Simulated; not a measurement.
# How long does CCSD(T) take for InGaBHO?

InGaBHO has 5 atoms, and is taken here as neutral and with spin multiplicity 1. A run at the CCSD(T)/def2-SVP level (91 basis functions) took 9.6 s, on 1 thread of an Intel Xeon 6975P-C (Granite Rapids). Every run below took under ten seconds.

Neighbour distances include: In–O 2.28 Å, In–B 2.74 Å, Ga–B 2.20 Å, B–O 1.35 Å. Single points, computed with an electronic-structure code. Settings: core potential. Each run used 1 thread of an Intel Xeon 6975P-C (Granite Rapids).
- MP2 (def2-TZVPP, 174 functions; 15 frozen orbitals): 6.6 s; energy −2213.47347 hartree, correlation energy −0.81262 hartree
- CCSD(T) (def2-SVP, 91 functions; 15 frozen orbitals): 9.6 s; energy −2212.86193 hartree, correlation energy −0.57316 hartree

No cost ratio is given, since the runs differ in settings.

The CCSD(T)/def2-SVP run was launched with `dft run input.yaml --threads 1 --pin off --max-ram 2610MiB --events-out events.jsonl --progress --plain --runs-dir runs`.

Times are wall-clock times, each measured once on a shared host, where other jobs can slow it. The times of the program are those of a development build of December 2026. Unless noted, its times include a search for a lower state from other starts. Results belong to these settings; their convergence is not shown here.
